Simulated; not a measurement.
# The cost of calculations on C4H4Zn

C4H4Zn has 9 atoms, and is taken here as neutral and with spin multiplicity 1. A run at the r²SCAN-D4/def2-SVP level (107 basis functions) finished in 3.6 s, on 2 threads of an Intel Xeon at 2.5 GHz (Skylake/Cascade Lake). Every run below took under ten seconds.

Neighbour distances: Zn–C 2.31 Å, C–C 1.30 to 1.32 Å, C–H 1.07 to 1.13 Å. Single points, run with an electronic-structure code. Each one ran with 2 threads of an Intel Xeon at 2.5 GHz (Skylake/Cascade Lake).

| Method | Basis | Energy (hartree) | HOMO–LUMO gap (eV) | Wall time | Notes |
| --- | --- | --- | --- | --- | --- |
| r²SCAN-D4 | def2-SVP (107 functions) | −1933.61079 | 3.01 | 3.6 s | no search from other starts |
| HF | STO-3G (42 functions) | −1908.91101 | – | 9.6 s |  |

No cost ratio is given, since the runs differ in settings.

The r²SCAN-D4/def2-SVP run was launched with `dft run input.yaml --threads 2 --pin off --max-ram 4350MiB --events-out events.jsonl --progress --plain --runs-dir runs`.

Each time is the wall time of a single run on a shared host, where other jobs can slow it. The program was a development build of December 2026, and later builds may differ in speed. Unless noted, its times include a search for a lower state from other starts. Results belong to these settings; their convergence is not shown here.
